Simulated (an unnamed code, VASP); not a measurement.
# Timings for LaOs: r²SCAN

The system is a crystal of composition LaOs. A run at the r²SCAN level (2 atoms, 9×9×9 k mesh) needed 4.1 min in VASP, with 1 MPI rank on an Intel Xeon Platinum 8375C (Ice Lake).

Cell: 2 atoms, space group Pm-3m, edges of 3.518 Å, angles of 90°, 21.77 Å³ per atom. Single point with forces and stress, run with the unnamed code. Settings: plane waves to 420 eV with PAW; an 8×8×8 k mesh; no spin polarisation; PBEsol. Result: no gap, pressure 0.0 GPa.

Another cell: 2 atoms, space group Pm-3m, edges of 3.616 Å, angles of 90°, 23.64 Å³ per atom. Single point with fields on a grid, computed with VASP 6.6.1. Settings: plane waves to 660 eV with PAW (La, Os); a 9×9×9 k mesh; no spin polarisation. r²SCAN took 4.1 min with 1 MPI rank on an Intel Xeon Platinum 8375C (Ice Lake). Result: no gap, pressure −4.2 GPa.

The time of r²SCAN includes a first step with PBE, which took 58 s.

Each step of the r²SCAN run was launched with `mpirun -np 1 vasp_std > vasp.out`.

Times are wall-clock times, each measured once on a host shared with other jobs, which makes it rough. The unnamed code was a development build of December 2026. Results belong to these settings; their convergence is not shown here.
